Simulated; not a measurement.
# YTl4: results and run times by method

The system is a crystal of composition YTl4. A run at the r²SCAN level (5 atoms, 8×8×4 k mesh) needed 28 s, on 1 thread of an Intel Xeon Platinum 8488C (Sapphire Rapids). Every run below took under five minutes.

Cell: 5 atoms, space group P4mm, edges of 4.620, 4.620 and 7.703 Å, angles of 90°, 32.88 Å³ per atom. Single points with forces and stress, computed with an electronic-structure code. Settings: an 8×8×4 k mesh; no spin polarisation. Each one ran with 1 thread of an Intel Xeon Platinum 8488C (Sapphire Rapids).

| Method | Basis | Gap (eV) | Pressure (GPa) | Largest force (eV/Å) | Wall time | Notes |
| --- | --- | --- | --- | --- | --- | --- |
| PBE | PAW, 420 eV | none | 0.0 | 0.000 | 98 s | also bands on a path, DOS, Bader charges, populations and fields on a grid |
| r²SCAN | PAW, 500 eV | none | −1.3 | 0.177 | 28 s |  |

No ratio is drawn from the two times, since the runs differ in settings.

The r²SCAN run was launched with `dft run input.yaml --threads 1 --pin off --max-ram 2560MiB --backend cpu --events-out ev --progress --plain --runs-dir out`.

Times are wall-clock times, each measured once on a shared host, where other jobs can slow it. The program was a development build of December 2026, and later builds may differ in speed. Results belong to these settings; their convergence is not shown here.
